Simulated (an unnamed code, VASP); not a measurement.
Mg8O9 at 2 levels of theory: results, times and hardware

The system is a supercell of composition Mg8O9. A relaxation of the atoms at the r²SCAN level (17 atoms, 2×2×2 k mesh) finished in 2.3 h in VASP, with 1 MPI rank on an AMD EPYC (Zen 5).

Starting cell: 17 atoms, edges of 5.884 Å, angles of 60°, 8.47 Å³ per atom. Relaxation of the atoms, run with VASP 6.6.1. Further output: populations. Settings: plane waves to 520 eV with PAW (Mg, O); a 2×2×2 k mesh; spin-polarised. r²SCAN took 2.3 h with 1 MPI rank on an AMD EPYC (Zen 5). Result: gap 1.15 eV, net moment 2.00 μB.

The time of r²SCAN includes a first step with PBE, which took 3.3 min.

Another structure of this composition, at the start: 17 atoms, edges of 6.283 Å, angles of 60°, 10.31 Å³ per atom. Relaxation of the atoms, run with the unnamed code. Settings: plane waves to 420 eV with PAW (an earlier set); a 2×2×2 k mesh; spin-polarised; PBE. Result: gap 0.49 eV, net moment 1.99 μB.

Each step of the r²SCAN run was launched with:
    mpirun -np 1 vasp_std > vasp.out

Times are wall-clock times, each measured once on a shared host, where other jobs can slow it. Gaps lie between the cell's highest filled and lowest empty level on the k mesh. Results belong to these settings; their convergence is not shown here.
